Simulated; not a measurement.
# Ga13N14H34 at 3 levels of theory: results, times and hardware

Ga13N14H34 has 61 atoms, and is taken here with a charge of +2 and with spin multiplicity 2. A run at the PBE0-D4/def2-TZVP level (1262 basis functions) took 64 s, on one NVIDIA H100 GPU and 11 threads of an AMD EPYC 7R13 (Zen 3). Every run below took under five minutes.

Neighbour distances: Ga–N 1.93 to 2.06 Å, Ga–H 1.57 to 1.60 Å, N–H 1.03 to 1.04 Å. Single points, run with an electronic-structure code. Settings: def2-TZVP (1262 functions); unrestricted; no search from other starts; density fitting. Hardware for each run: one NVIDIA H100 GPU and 11 threads of an AMD EPYC 7R13 (Zen 3).

| Method | Energy (hartree) | Wall time | Notes |
| --- | --- | --- | --- |
| BLYP-D4 | −25811.58318 | 33 s | started from an earlier run |
| PBE-D4 | −25806.12526 | 31 s | started from an earlier run |
| PBE0-D4 | −25806.68315 | 64 s |  |

No ratio to PBE-D4 is drawn for PBE0-D4, since the runs differ in settings.

The PBE0-D4 run was launched with `dft run in.yaml --threads 11 --pin off --events-out ev --progress --plain --max-ram 174080MiB --backend cuda --devices 0, --max-vram 75GiB`.

Times are wall-clock times, each measured once on a host shared with other jobs, which makes it rough. The program was a development build of December 2026, and later builds may differ in speed. Results belong to these settings; their convergence is not shown here.
